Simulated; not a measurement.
# The cost of calculations on Ru2Bi2O7

The system is a periodic cell of composition Ru2Bi2O7. A relaxation of cell and atoms at the r²SCAN level (22 atoms, 6×6×6 k mesh) finished in 52 s, on 4 threads of an AMD EPYC 9R45 (Zen 5). Every run below took under a minute.

Starting cell: 22 atoms, space group Fd-3m, edges of 7.339 Å, angles of 60°, 12.70 Å³ per atom. Relaxations of cell and atoms, computed with an electronic-structure code. Settings: a 6×6×6 k mesh; no spin polarisation. Hardware for each run: 4 threads of an AMD EPYC 9R45 (Zen 5).

| Method | Basis | Relaxed volume (Å³/atom) | Gap (eV) | Wall time |
| --- | --- | --- | --- | --- |
| LDA | PAW, 420 eV | 11.93 | none | 40 s |
| PBE-D3(BJ) | PAW, 420 eV | 12.48 | none | 38 s |
| r²SCAN | PAW, 500 eV | 12.36 | none | 52 s |

No ratio to PBE-D3(BJ) is drawn for r²SCAN, since the runs differ in settings.

The r²SCAN run was launched with `dft run input.yaml --threads 4 --pin off --max-ram 10240MiB --backend cpu --events-out ev --progress --plain --runs-dir out`.

Each time is the wall time of a single run on a shared host, where other jobs can slow it. The program was a development build of December 2026, and later builds may differ in speed. Results belong to these settings; their convergence is not shown here.
